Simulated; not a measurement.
# Timings for C2H2ClNO: HF and HSE06

C2H2ClNO has 7 atoms, and is taken here with a charge of +1 and with spin multiplicity 2. A run at the HSE06-D3(BJ)/ANO-RCC-VTZP level (182 basis functions) needed 23 s, on 2 threads of an Arm Neoverse V1.

Neighbour distances include: C–Cl 1.68 Å, C–O 1.35 to 1.47 Å, C–N 1.28 to 1.46 Å, C–C 1.82 Å. Single point with forces, computed with an electronic-structure code. Settings: aug-cc-pVTZ (280 functions); unrestricted; no search from other starts. HF took 51 s on 2 threads of an Arm Neoverse V1. Result: energy −665.39231 hartree.

Another geometry was used too. Neighbour distances include: C–Cl 1.62 Å, C–O 1.29 to 1.41 Å, C–N 1.22 to 1.40 Å, C–C 1.75 Å. The geometry need not be a minimum. Single point, computed with an electronic-structure code. Settings: ANO-RCC-VTZP (182 functions); restricted open-shell; density fitting. HSE06-D3(BJ) took 23 s on 2 threads of an Arm Neoverse V1. Result: energy −668.37402 hartree.

The HSE06-D3(BJ)/ANO-RCC-VTZP run was launched with `dft run in.yaml --threads 2 --pin off --events-out ev --progress --plain --max-ram 4352MiB`.

Each time is the wall time of a single run on a shared host, where other jobs can slow it. The times of the program are those of a development build of December 2026. Unless noted, its times include a search for a lower state from other starts. Results belong to these settings; their convergence is not shown here.
